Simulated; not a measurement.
# What PBE and PBE0 cost for C30H34

C30H34 has 64 atoms, and is taken here with a charge of −1 and with spin multiplicity 2. A run at the PBE0-D4/def2-SVP level (590 basis functions) took 9.5 s, on one NVIDIA H100 GPU and 2 threads of an AMD EPYC 7R13 (Zen 3). Every run below took under ten seconds.

Neighbour distances: C–C 1.53 to 1.59 Å, C–H 1.11 Å. Single points, computed with an electronic-structure code. Settings: def2-SVP (590 functions); unrestricted; no search from other starts; density fitting. Each one ran with one NVIDIA H100 GPU and 2 threads of an AMD EPYC 7R13 (Zen 3).
- PBE-D4 (started from an earlier run): 7.5 s; energy −1161.46852 hartree
- PBE0-D4: 9.5 s; energy −1161.65076 hartree

No ratio is drawn from the two times, since the runs differ in settings. The highest filled level lies above zero in at least one run, where the extra charge is then held only by the finite basis.

The PBE0-D4 run was launched with `dft run in.yaml --threads 2 --pin off --events-out ev --progress --plain --max-ram 32768MiB --backend cuda --devices 0, --max-vram 18GiB`.

Each time is the wall time of a single run on a shared host, where other jobs can slow it. Other jobs may have used the GPU too. The times of the program are those of a development build of December 2026. The results hold for the settings shown, and need not be converged.
